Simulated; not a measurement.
# Timings for Ga14PN16: PBE, HSE06 and more

The system is a supercell of composition Ga14PN16 with a charge of −1 per cell. A run at the HSE06 level (31 atoms, 1×1×1 shifted k mesh) needed 42 s, on 8 threads of an Arm Neoverse V1, building on an earlier run.

Cell: 31 atoms, edges of 6.437, 6.437 and 10.487 Å, angles of 90°, 90° and 120°, 12.14 Å³ per atom. Single points with forces, run with an electronic-structure code. Settings: a 1×1×1 shifted k mesh; no spin polarisation. Hardware for each run: 8 threads of an Arm Neoverse V1.

| Method | Basis | Gap (eV) | Largest force (eV/Å) | Wall time | Notes |
| --- | --- | --- | --- | --- | --- |
| PBE | PAW (an earlier set), 550 eV | 2.27 | 0.012 | 5.2 s |  |
| r²SCAN | PAW (an earlier set), 500 eV | 2.65 | 0.369 | 6.3 s |  |
| HSE06 | PAW (an earlier set), 420 eV | 3.64 | 0.462 | 42 s | started from an earlier run; also populations and analysis of states |

No ratio to PBE is drawn for r²SCAN or HSE06, since the runs differ in settings. At one k point in this cell, the results of HSE06 may be off.

The HSE06 run was launched with `dft run input.yaml --threads 8 --pin off --max-ram 19783MiB --backend cpu --events-out ev --progress --plain --runs-dir out`.

Each time is the wall time of a single run on a host shared with other jobs, which makes it rough. The times of the program are those of a development build of December 2026. Gaps lie between the cell's highest filled and lowest empty level on the k mesh. The 1×1×1 mesh is coarse, and a denser one would cost more. Results belong to these settings; their convergence is not shown here.
